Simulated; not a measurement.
# How long does r²SCAN take for CuSi2NH6O?

CuSi2NH6O has 11 atoms, and is taken here as neutral and with spin multiplicity 1. A run at the r²SCAN-D4/def2-SVP level (125 basis functions) took 3.0 s, on 2 threads of an Arm Neoverse V2.

Neighbour distances include: Cu–O 1.89 Å, Si–O 1.52 Å, Si–N 1.70 to 1.76 Å, Cu–H 1.44 Å. Single points, computed with an electronic-structure code. Each run used 2 threads of an Arm Neoverse V2.
- r²SCAN-D4 (def2-SVP, 125 functions; no search from other starts): 3.0 s; energy −2352.48226 hartree, HOMO–LUMO gap 1.46 eV
- HF (STO-3G, 52 functions): 2.9 s; energy −2322.50878 hartree

No ratio is drawn from the two times, since the runs differ in settings.

The r²SCAN-D4/def2-SVP run was launched with `dft run input.yaml --threads 2 --pin off --max-ram 4350MiB --events-out events.jsonl --progress --plain --runs-dir runs`.

Times are wall-clock times, each measured once on a shared host, where other jobs can slow it. The program was a development build of December 2026, and later builds may differ in speed. Unless noted, its times include a search for a lower state from other starts. The results hold for the settings shown, and need not be converged.
